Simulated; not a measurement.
# C4H9O: results and run times by method

C4H9O (SMILES CC(C)(C)[O-]) has 14 atoms, and is taken here with a charge of −1 and with spin multiplicity 1. A run at the CCSD(T)/def2-TZVPPD level (341 basis functions) took 6.5 s, on one NVIDIA H100 GPU and 2 threads of an AMD EPYC 7R13 (Zen 3). Every run below took under a minute.

Neighbour distances: C–O 1.33 Å, C–C 1.56 Å, C–H 1.10 Å. Single points, run with an electronic-structure code. Settings: def2-TZVPPD (341 functions).

| Method | Energy (hartree) | Correlation energy (hartree) | HOMO–LUMO gap (eV) | Wall time | Hardware | Notes |
| --- | --- | --- | --- | --- | --- | --- |
| BLYP-D4 | −233.07920 | – | 1.96 | 4.0 s | 4 threads, Arm Neoverse V1 |  |
| revPBE-D4 | −233.12474 | – | 1.93 | 4.1 s | 4 threads, Arm Neoverse V1 |  |
| B97M-V | −233.14329 | – | 2.34 | 15 s | 4 threads, Arm Neoverse V1 |  |
| r²SCAN-D4 | −233.02481 | – | 2.71 | 8.5 s | 4 threads, Arm Neoverse V1 | also forces |
| HSE06-D4 | −232.87395 | – | 3.05 | 5.5 s | 4 threads, Arm Neoverse V1 |  |
| PBE0-D4 | −232.88823 | – | 3.75 | 4.8 s | 4 threads, Arm Neoverse V1 |  |
| ωB97X-V | −233.08777 | – | 7.33 | 13 s | 4 threads, Arm Neoverse V1 |  |
| B2PLYP | −232.95781 | – | – | 12 s | 4 threads, Arm Neoverse V1 | 5 frozen orbitals |
| MP2 | −232.60343 | −0.97786 | – | 8.0 s | 4 threads, Arm Neoverse V1 | 5 frozen orbitals |
| RPA@PBE | −233.16486 | −1.59837 | – | 12 s | 4 threads, Arm Neoverse V1 | 5 frozen orbitals |
| CCSD(T) | −232.68512 | −1.05955 | – | 6.5 s | 1 × NVIDIA H100 + 2 threads, AMD EPYC 7R13 (Zen 3) | 5 frozen orbitals |

On like hardware and at like settings, B2PLYP took about 2.9 times as long as BLYP-D4, MP2 about 2.0 times and RPA@PBE about 3.0 times. No ratio to BLYP-D4 is drawn for r²SCAN-D4 or CCSD(T), since the runs differ in hardware or settings. The highest filled level lies above zero in at least one run, where the extra charge is then held only by the finite basis. MP2 gives 92 % of the correlation energy of CCSD(T).

The CCSD(T) run was launched with `dft run in.yaml --threads 2 --pin off --events-out ev --progress --plain --max-ram 32768MiB --backend cuda --devices 0, --max-vram 18GiB`.

Each time is the wall time of a single run on a host shared with other jobs, which makes it rough. Other jobs may have used the GPU too. The program was a development build of December 2026, and later builds may differ in speed. Unless noted, its times include a search for a lower state from other starts. Results belong to these settings; their convergence is not shown here.
